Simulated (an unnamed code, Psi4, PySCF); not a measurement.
# How long does SC-NEVPT2 take for BSiH4?

BSiH4 (SMILES [BH][SiH3]) has 6 atoms, and is taken here as neutral and with spin multiplicity 2. A run at the SC-NEVPT2(9,9)/cc-pVDZ level (52 basis functions) took 12 s in the unnamed code, on 1 thread of an Intel Xeon 6975P-C (Granite Rapids).

Neighbour distances: B–Si 1.91 Å, Si–H 1.48 Å, B–H 1.16 Å. Single points, computed with the unnamed code. Settings: STO-3G (18 functions); unrestricted. Each one ran with 1 thread of an Intel Xeon Platinum 8259CL (Cascade Lake).

| Method | Energy (hartree) | Correlation energy (hartree) | Wall time | Notes |
| --- | --- | --- | --- | --- |
| BLYP | −312.87293 | – | 3.6 s |  |
| PBE | −312.71365 | – | 3.0 s |  |
| r²SCAN | −312.89183 | – | 6.0 s |  |
| HF | −312.18396 | – | 0.24 s |  |
| B3LYP | −312.94677 | – | 3.6 s |  |
| HSE06 | −312.76456 | – | 3.9 s |  |
| PBE0 | −312.77365 | – | 2.6 s |  |
| B2PLYP | −312.73337 | – | 3.9 s | 6 frozen orbitals |
| MP2 | −312.24503 | −0.06107 | 0.24 s | 6 frozen orbitals |
| RPA@PBE | −312.32846 | −0.15834 | 5.4 s | 6 frozen orbitals |
| CCSD(T) | −312.27605 | −0.09209 | 0.38 s | 6 frozen orbitals |
| CCSDT | −312.27642 | −0.09246 | 1.2 s | 6 frozen orbitals |
| CCSDT(Q) | −312.27644 | −0.09249 | 1.7 s | 6 frozen orbitals |
| CCSDTQ | −312.27645 | −0.09250 | 45 s | 6 frozen orbitals |
| full CI | −312.27644 | – | 7.8 s | 6 frozen orbitals |

No ratio to PBE is drawn for the higher levels, because of different settings or searches for a lower state. CCSDTQ lies 0.40 millihartree below CCSD(T).

The geometry is the same as above. Single points, run with Psi4 1.11. Settings: unrestricted.

| Method | Basis | Energy (hartree) | Correlation energy (hartree) | Dipole (D) | Hardware | Notes |
| --- | --- | --- | --- | --- | --- | --- |
| revPBE | def2-TZVP (92 functions) | −316.57172 | – | 0.51 | 1 thread, AMD EPYC 9R45 (Zen 5) |  |
| r²SCAN | def2-TZVP (92 functions) | −316.59155 | – | 0.55 | 1 thread, AMD EPYC 9R45 (Zen 5) |  |
| PBE0 | def2-TZVP (92 functions) | −316.47401 | – | 0.61 | 1 thread, AMD EPYC 9R45 (Zen 5) | also forces |
| B2PLYP | 3-21G (30 functions) | −314.73162 | – | – | 1 thread, Intel Xeon Platinum 8488C (Sapphire Rapids) | 6 frozen orbitals; density fitting for correlation |
| MP3 | def2-TZVP (92 functions) | −316.08947 | −0.22652 | – | 1 thread, Intel Xeon Platinum 8375C (Ice Lake) | 6 frozen orbitals |

The geometry is the same as above. Single points, computed with PySCF 2.14.0. Settings: STO-6G (18 functions); unrestricted. Hardware for each run: 1 thread of an Arm Neoverse V1.

| Method | Energy (hartree) | Correlation energy (hartree) | Dipole (D) | Notes |
| --- | --- | --- | --- | --- |
| PBE | −315.28193 | – | 0.22 |  |
| r²SCAN | −315.46285 | – | 0.31 |  |
| PBE0 | −315.33533 | – | 0.31 |  |
| B2PLYP | −315.29541 | – | – | 6 frozen orbitals |
| MP2 | −314.79352 | −0.06136 | – | 6 frozen orbitals |
| CISD | −314.81969 | −0.08753 | – | 6 frozen orbitals |
| CCSD(T) | −314.82467 | −0.09251 | – | 6 frozen orbitals |
| CCSDT | −314.82503 | −0.09288 | – | 6 frozen orbitals |

CCSDT lies 0.36 millihartree below CCSD(T).

Another geometry was used too. Neighbour distances: B–Si 1.98 Å, Si–H 1.49 Å, B–H 1.19 Å. Single points, run with the unnamed code. Settings: cc-pVDZ (52 functions). Each run used 1 thread of an Intel Xeon 6975P-C (Granite Rapids).

| Method | Energy (hartree) | Wall time | Notes |
| --- | --- | --- | --- |
| PBE | −316.41342 | 1.8 s | unrestricted |
| SC-NEVPT2(9,9) | −316.01279 | 12 s | frozen core; restricted open-shell |

No ratio is drawn from the two times, since the runs differ in settings.

The SC-NEVPT2(9,9)/cc-pVDZ run was launched with `dft run in.yaml --threads 1 --pin off --events-out ev --progress --plain --max-ram 2393MiB`.

Times are wall-clock times, each measured once on a host shared with other jobs, which makes it rough. The times of the unnamed code are those of a development build of December 2026. Unless noted, its times include a search for a lower state from other starts. The results hold for the settings shown, and need not be converged.
